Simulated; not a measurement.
# Li2Te: results and run times by method

Li2Te has 3 atoms, and is taken here with a charge of −1 and with spin multiplicity 2. A run at the CCSD(T)/def2-TZVPD level (93 basis functions) finished in 5.5 s, on 4 threads of an Arm Neoverse V2, building on an earlier run. Every run below took under ten seconds.

Neighbour distances: Li–Te 2.44 Å. Single points, computed with an electronic-structure code. Settings: def2-TZVPD (93 functions); unrestricted; core potential. Hardware for each run: 4 threads of an Arm Neoverse V2.
- PBE-D4 (no search from other starts; started from an earlier run): 0.90 s; energy −283.11319 hartree
- r²SCAN-D4 (no search from other starts; started from an earlier run): 2.2 s; energy −283.26096 hartree
- PBE0-D4: 1.9 s; energy −283.13919 hartree
- CCSD(T) (4 frozen orbitals; no search from other starts; started from an earlier run): 5.5 s; energy −282.54045 hartree, correlation energy −0.54461 hartree

No ratio to PBE-D4 is drawn for r²SCAN-D4, PBE0-D4 or CCSD(T), because of different settings or a start from an earlier run. The highest filled level lies above zero in at least one run, where the extra charge is then held only by the finite basis. The T1 diagnostic reaches 0.049, so coupled cluster is less dependable here than usual.

The CCSD(T) run was launched with `dft run in.yaml --threads 4 --pin off --events-out ev --progress --plain --max-ram 3916MiB`.

Each time is the wall time of a single run on a host shared with other jobs, which makes it rough. The program was a development build of December 2026, and later builds may differ in speed. Unless noted, its times include a search for a lower state from other starts. Results belong to these settings; their convergence is not shown here.
